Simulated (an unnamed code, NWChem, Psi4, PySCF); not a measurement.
# BI3 at 14 levels of theory: results, times and hardware

BI3 (SMILES IB(I)I) has 4 atoms, and is taken here as neutral and with spin multiplicity 3, which need not be its ground state. A run at the CCSD(T)/def2-SVP level (92 basis functions) took 5.5 min in the unnamed code, on 1 thread of an Intel Xeon Platinum 8488C (Sapphire Rapids).

Neighbour distances: B–I 2.11 Å. Single points, computed with the unnamed code. Settings: def2-SVP (92 functions); unrestricted; core potential. Each run used 1 thread of an Intel Xeon Platinum 8488C (Sapphire Rapids).

| Method | Energy (hartree) | Correlation energy (hartree) | Wall time | Notes |
| --- | --- | --- | --- | --- |
| PBE | −917.81948 | – | 28 s |  |
| SVWN5 | −916.39632 | – | 15 s |  |
| r²SCAN | −918.22418 | – | 56 s |  |
| HF | −914.55255 | – | 71 s |  |
| B3LYP | −918.16361 | – | 39 s |  |
| HSE06 | −917.88637 | – | 40 s |  |
| PBE0 | −917.89168 | – | 43 s |  |
| PBE-QIDH | −917.00398 | – | 73 s | 13 frozen orbitals |
| MP2 | −914.97875 | −0.42620 | 84 s | 13 frozen orbitals |
| RPA@PBE | −915.21450 | −0.70289 | 57 s | 13 frozen orbitals |
| CCSD(T) | −915.02788 | −0.47533 | 5.5 min | 13 frozen orbitals |

No ratio to PBE is drawn for the higher levels, because of different settings or searches for a lower state. MP2 gives 90 % of the correlation energy of CCSD(T). The T1 diagnostic reaches 0.058, so coupled cluster is less dependable here than usual.

The geometry is the same as above. Single points, run with Psi4 1.11. Settings: def2-SVP (92 functions); unrestricted; core potential.

| Method | Energy (hartree) | Correlation energy (hartree) | Hardware | Notes |
| --- | --- | --- | --- | --- |
| SVWN5 | −916.39631 | – | 1 thread, AMD EPYC 9R45 (Zen 5) | also forces |
| r²SCAN | −918.22344 | – | 1 thread, Intel Xeon Platinum 8488C (Sapphire Rapids) |  |
| HF | −914.54454 | – | 1 thread, AMD EPYC 9R45 (Zen 5) | also forces |
| CAM-B3LYP | −917.85569 | – | 1 thread, AMD EPYC 9R45 (Zen 5) | also forces |
| B2PLYP | −916.99982 | – | 1 thread, AMD EPYC 9R45 (Zen 5) | 13 frozen orbitals; density fitting for correlation |
| MP2 | −914.99129 | −0.44675 | 1 thread, AMD EPYC 9R45 (Zen 5) | 13 frozen orbitals |
| MP3 | −915.00853 | −0.46400 | 1 thread, Intel Xeon 6975P-C (Granite Rapids) | 13 frozen orbitals |

The geometry is the same as above. Single points, computed with PySCF 2.14.0. Settings: def2-SVP (92 functions); unrestricted; core potential. Each run used 1 thread of an Intel Xeon 6975P-C (Granite Rapids).

| Method | Energy (hartree) | Notes |
| --- | --- | --- |
| PBE | −917.81948 |  |
| r²SCAN | −918.22418 |  |
| B3LYP | −918.16361 |  |
| B2PLYP | −916.99979 | 13 frozen orbitals |

The geometry is the same as above. Single points, run with NWChem 7.3.0. Settings: def2-SVP (92 functions); unrestricted; core potential.

| Method | Energy (hartree) | Correlation energy (hartree) | Hardware | Notes |
| --- | --- | --- | --- | --- |
| PBE | −917.81948 | – | 1 thread, Intel Xeon Platinum 8259CL (Cascade Lake) |  |
| r²SCAN | −918.22418 | – | 1 thread, Intel Xeon Platinum 8259CL (Cascade Lake) |  |
| PBE0 | −917.89168 | – | 1 thread, Intel Xeon Platinum 8259CL (Cascade Lake) |  |
| B2PLYP | −916.99979 | – | 1 thread, Intel Xeon Platinum 8488C (Sapphire Rapids) | 13 frozen orbitals |
| MP2 | −914.97875 | −0.42620 | 1 thread, Intel Xeon Platinum 8488C (Sapphire Rapids) | 13 frozen orbitals |

The CCSD(T) run was launched with `dft run run.yaml --threads 1 --pin off --max-ram 3480MiB --events-out events.jsonl --progress --plain --runs-dir runs`.

Times are wall-clock times, each measured once on a shared host, where other jobs can slow it. The unnamed code was a development build of December 2026, and later builds may differ in speed. Unless noted, its times include a search for a lower state from other starts. The results hold for the settings shown, and need not be converged.
